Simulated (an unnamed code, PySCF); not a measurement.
# The cost of calculations on C6H8Se

C6H8Se (SMILES C=CC1=CCC[Se]1) has 15 atoms, and is taken here as neutral and with spin multiplicity 1. A run at the CCSD(T)/def2-SVP level (156 basis functions) took 31 s in the unnamed code, on 2 threads of an Intel Xeon 6975P-C (Granite Rapids).

Neighbour distances: C–Se 1.93 to 1.99 Å, C–C 1.35 to 1.53 Å, C–H 1.10 to 1.12 Å. Single points, run with the unnamed code. Each one ran with 2 threads of an Intel Xeon 6975P-C (Granite Rapids).

| Method | Basis | Energy (hartree) | Correlation energy (hartree) | Wall time | Notes |
| --- | --- | --- | --- | --- | --- |
| MP2 | def2-TZVPP (346 functions) | −2633.00192 | −1.25509 | 16 s | 15 frozen orbitals |
| CCSD(T) | def2-SVP (156 functions) | −2632.33643 | −1.14173 | 31 s | 15 frozen orbitals |

No ratio is drawn from the two times, since the runs differ in settings.

Another geometry was used too. Neighbour distances: C–Se 1.93 to 1.97 Å, C–C 1.33 to 1.53 Å, C–H 1.08 to 1.10 Å. TDDFT calculation with polarisability, run with PySCF 2.14.0 (with in-house routines). Settings: def2-SVPD (225 functions); density fitting; B97-2 (3 singlets). Result: lowest singlet excitation 3.95 eV, HOMO–LUMO gap 4.61 eV.

Another geometry was used too. Neighbour distances: C–Se 1.92 to 1.97 Å, C–C 1.33 to 1.53 Å, C–H 1.08 to 1.10 Å. Single point, computed with the unnamed code. Settings: def2-SVP (156 functions); no search from other starts. r²SCAN-D4 took 2.2 s on 2 threads of an Intel Xeon 6975P-C (Granite Rapids). Result: energy −2634.35757 hartree, HOMO–LUMO gap 3.29 eV.

The CCSD(T)/def2-SVP run was launched with `dft run input.yaml --threads 2 --pin off --max-ram 5220MiB --events-out events.jsonl --progress --plain --runs-dir runs`.

Each time is the wall time of a single run on a shared host, where other jobs can slow it. The unnamed code was a development build of December 2026, and later builds may differ in speed. Unless noted, its times include a search for a lower state from other starts. Results belong to these settings; their convergence is not shown here.
